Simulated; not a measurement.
# C2H4GaO: results and run times by method

C2H4GaO (SMILES C1[CH2][Ga][O]1) has 8 atoms, and is taken here as neutral and with spin multiplicity 2. A run at the r²SCAN-D4/def2-SVP level (94 basis functions) needed 5.4 s, on 2 threads of an Intel Xeon at 2.5 GHz (Skylake/Cascade Lake). Every run below took under a minute.

Neighbour distances include: Ga–O 1.86 Å, Ga–C 2.33 Å, C–O 1.40 Å, C–C 1.51 Å. Single points, computed with an electronic-structure code. Settings: unrestricted. Hardware for each run: 2 threads of an Intel Xeon at 2.5 GHz (Skylake/Cascade Lake).

| Method | Basis | Energy (hartree) | Wall time | Notes |
| --- | --- | --- | --- | --- |
| r²SCAN-D4 | def2-SVP (94 functions) | −2078.19832 | 5.4 s | no search from other starts |
| HF | STO-3G (37 functions) | −2051.93516 | 13 s |  |

No cost ratio is given, since the runs differ in settings.

The r²SCAN-D4/def2-SVP run was launched with `dft run input.yaml --threads 2 --pin off --max-ram 4350MiB --events-out events.jsonl --progress --plain --runs-dir runs`.

Times are wall-clock times, each measured once on a shared host, where other jobs can slow it. The program was a development build of December 2026, and later builds may differ in speed. Unless noted, its times include a search for a lower state from other starts. The results hold for the settings shown, and need not be converged.
